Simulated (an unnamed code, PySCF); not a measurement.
# How long does CCSD(T) take for I2?

I2 has 2 atoms, and is taken here with a charge of −1 and with spin multiplicity 2. A run at the CCSD(T)/def2-TZVPP level (100 basis functions) finished in 3.0 s in the unnamed code, on 4 threads of an Arm Neoverse V2.

Neighbour distances: I–I 2.68 Å. Single points, run with PySCF 2.14.0 (with in-house routines). Settings: unrestricted; density fitting; core potential. Each run used 1 thread of an Arm Neoverse N1.
- BP86-D3(BJ) (ma-def2-TZVP, 108 functions): energy −595.78056 hartree
- HSE06 (ma-def2-TZVP, 108 functions): energy −595.52632 hartree
- PBE0-D3(BJ) (ma-def2-TZVP, 108 functions): energy −595.53094 hartree
- PBE0-D3(BJ) (def2-QZVPPD, 182 functions): energy −595.53371 hartree
- ωB97X-D3(BJ) (ma-def2-TZVP, 108 functions): energy −595.67922 hartree

The highest filled level lies above zero in at least one run, where the extra charge is then held only by the finite basis.

Another geometry was used too. Neighbour distances: I–I 2.66 Å. Single point, computed with the unnamed code. Settings: def2-TZVPP (100 functions); restricted open-shell; core potential. CCSD(T) (18 frozen orbitals) took 3.0 s on 4 threads of an Arm Neoverse V2. Result: energy −593.70191 hartree, correlation energy −0.32708 hartree.

The CCSD(T)/def2-TZVPP run was launched with `dft run in.yaml --threads 4 --pin off --events-out ev --progress --plain --max-ram 10444MiB`.

Times are wall-clock times, each measured once on a host shared with other jobs, which makes it rough. The times of the unnamed code are those of a development build of December 2026. Unless noted, its times include a search for a lower state from other starts. Results belong to these settings; their convergence is not shown here.
